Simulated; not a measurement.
# C4H8Be at 2 levels of theory: results, times and hardware

C4H8Be has 13 atoms, and is taken here as neutral and with spin multiplicity 1. A run at the r²SCAN-D4/def2-SVP level (105 basis functions) took 1.6 s, on 2 threads of an Arm Neoverse V2. Every run below took under ten seconds.

Neighbour distances: C–C 1.36 to 1.49 Å, Be–C 1.80 to 1.97 Å, C–H 1.08 to 1.11 Å, Be–H 1.28 Å. Single points, run with an electronic-structure code. Each run used 2 threads of an Arm Neoverse V2.

| Method | Basis | Energy (hartree) | Wall time | Notes |
| --- | --- | --- | --- | --- |
| r²SCAN-D4 | def2-SVP (105 functions) | −171.69508 | 1.6 s | no search from other starts |
| HF | STO-3G (33 functions) | −168.65081 | 0.12 s |  |

No cost ratio is given, since the runs differ in settings.

The r²SCAN-D4/def2-SVP run was launched with `dft run input.yaml --threads 2 --pin off --max-ram 4350MiB --events-out events.jsonl --progress --plain --runs-dir runs`.

Times are wall-clock times, each measured once on a host shared with other jobs, which makes it rough. The times of the program are those of a development build of December 2026. Unless noted, its times include a search for a lower state from other starts. Results belong to these settings; their convergence is not shown here.
